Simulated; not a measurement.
# What PBE and HSE06 cost for InAl14O24

The system is a supercell of composition InAl14O24 with a charge of −3 per cell. A run at the HSE06 level (39 atoms, 1×1×1 shifted k mesh) took 6.7 s, on 8 threads of an AMD EPYC 9R45 (Zen 5). Every run below took under ten seconds.

Cell: 39 atoms, edges of 5.181, 10.361 and 10.361 Å, angles of 55.3°, 8.98 Å³ per atom. Single points with forces, computed with an electronic-structure code. Settings: no spin polarisation. Hardware for each run: 8 threads of an AMD EPYC 9R45 (Zen 5).

| Method | Basis | k mesh | Gap (eV) | Largest force (eV/Å) | Wall time |
| --- | --- | --- | --- | --- | --- |
| LDA | PAW (an earlier set), 420 eV | 1×1×1 shifted | 5.54 | 0.420 | 0.80 s |
| PBE | PAW (an earlier set), 420 eV | 2×2×2 shifted | 5.64 | 0.024 | 2.3 s |
| r²SCAN | PAW (an earlier set), 500 eV | 1×1×1 shifted | 6.43 | 0.327 | 1.5 s |
| HSE06 | PAW (an earlier set), 420 eV | 1×1×1 shifted | 7.59 | 0.435 | 6.7 s |

No ratio to PBE is drawn for r²SCAN or HSE06, since the runs differ in settings. The gap is 2.05 eV wider with HSE06 than with LDA.

The HSE06 run was launched with `dft run input.yaml --threads 8 --pin off --max-ram 18841MiB --backend cpu --events-out ev --progress --plain --runs-dir out`.

Each time is the wall time of a single run on a host shared with other jobs, which makes it rough. The program was a development build of December 2026, and later builds may differ in speed. Gaps lie between the cell's highest filled and lowest empty level on the k mesh. The 1×1×1 and 2×2×2 meshes are coarse, and a denser one would cost more. Results belong to these settings; their convergence is not shown here.
